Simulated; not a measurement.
# How long does PBE0 take for MnCl2?

MnCl2 has 3 atoms, and is taken here with a charge of +1 and with spin multiplicity 3, which need not be its ground state. A run at the PBE0-D4/def2-TZVP level (119 basis functions) finished in 17 s, on 4 threads of an Arm Neoverse V1. Every run below took under five minutes.

Neighbour distances: Mn–Cl 2.16 Å. Single points, computed with an electronic-structure code. Settings: def2-TZVP (119 functions); unrestricted; no search from other starts. Each run used 4 threads of an Arm Neoverse V1.

| Method | Energy (hartree) | Wall time | Notes |
| --- | --- | --- | --- |
| PBE-D4 | −2070.54443 | 4.5 s | started from an earlier run |
| r²SCAN-D4 | −2071.05763 | 62 s | started from an earlier run |
| PBE0-D4 | −2070.60221 | 17 s |  |

No ratio to PBE-D4 is drawn for r²SCAN-D4 or PBE0-D4, because of different settings or a start from an earlier run. ⟨S²⟩ of the unrestricted determinant reaches 3.47, against 2.00 for a pure spin state.

The PBE0-D4 run was launched with `dft run in.yaml --threads 4 --pin off --events-out ev --progress --plain --max-ram 3916MiB`.

Each time is the wall time of a single run on a host shared with other jobs, which makes it rough. The program was a development build of December 2026, and later builds may differ in speed. The results hold for the settings shown, and need not be converged.
